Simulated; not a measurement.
# What r²SCAN and CCSD(T) cost for C5H4N2O

C5H4N2O (SMILES Cc1ncc(C#N)o1) has 12 atoms, and is taken here as neutral and with spin multiplicity 1. A run at the CCSD(T)/def2-SVP level (132 basis functions) needed 16 s, on 4 threads of an Arm Neoverse V2.

Neighbour distances: C–O 1.36 to 1.37 Å, C–N 1.17 to 1.37 Å, C–C 1.37 to 1.48 Å, C–H 1.09 to 1.10 Å. Single points, run with an electronic-structure code. Each one ran with 4 threads of an Arm Neoverse V2.
- MP2 (def2-TZVPP, 304 functions; 8 frozen orbitals): 5.4 s; energy −376.94128 hartree, correlation energy −1.39689 hartree
- CCSD(T) (def2-SVP, 132 functions; 8 frozen orbitals): 16 s; energy −376.33485 hartree, correlation energy −1.22218 hartree

No cost ratio is given, since the runs differ in settings.

Another geometry was used too. Neighbour distances: C–O 1.34 to 1.36 Å, C–N 1.15 to 1.35 Å, C–C 1.37 to 1.48 Å, C–H 1.07 to 1.09 Å. Single point, computed with an electronic-structure code. Settings: def2-SVP (132 functions); no search from other starts. r²SCAN-D4 took 1.3 s on 4 threads of an Arm Neoverse V2. Result: energy −377.14726 hartree.

The CCSD(T)/def2-SVP run was launched with `dft run input.yaml --threads 4 --pin off --max-ram 7830MiB --events-out events.jsonl --progress --plain --runs-dir runs`.

Each time is the wall time of a single run on a shared host, where other jobs can slow it. The program was a development build of December 2026, and later builds may differ in speed. Unless noted, its times include a search for a lower state from other starts. The results hold for the settings shown, and need not be converged.
